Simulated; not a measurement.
# The cost of calculations on LiSnH3O

LiSnH3O (SMILES [Li][O][SnH3]) has 6 atoms, and is taken here as neutral and with spin multiplicity 1. A run at the CCSD(T)/def2-TZVPP level (142 basis functions) took 18 s, on 2 threads of an AMD EPYC 7B13 (Zen 3). Every run below took under a minute.

Neighbour distances: Sn–O 1.91 Å, Li–O 1.61 Å, Sn–H 1.72 Å. Single points, run with an electronic-structure code. Settings: def2-TZVPP (142 functions); core potential. Hardware for each run: 2 threads of an AMD EPYC 7B13 (Zen 3).

| Method | Energy (hartree) | Correlation energy (hartree) | HOMO–LUMO gap (eV) | Wall time | Notes |
| --- | --- | --- | --- | --- | --- |
| PBE-D4 | −298.79544 | – | – | 1.3 s |  |
| r²SCAN-D4 | −298.94346 | – | – | 2.1 s |  |
| B3LYP-D4 | −298.99814 | – | – | 1.6 s |  |
| PBE0-D4 | −298.80785 | – | 5.38 | 1.6 s |  |
| ωB97M-V | −298.81853 | – | – | 4.9 s |  |
| CCSD(T) | −298.11858 | −0.65542 | – | 18 s | 5 frozen orbitals |

At the same numerical settings on the same kind of machine, r²SCAN-D4 took about 1.6 times as long as PBE-D4, ωB97M-V about 3.8 times and CCSD(T) about 14 times.

The CCSD(T) run was launched with `dft run in.yaml --threads 2 --pin off --events-out ev --progress --plain --max-ram 4352MiB`.

Each time is the wall time of a single run on a shared host, where other jobs can slow it. The times of the program are those of a development build of December 2026. Unless noted, its times include a search for a lower state from other starts. Results belong to these settings; their convergence is not shown here.
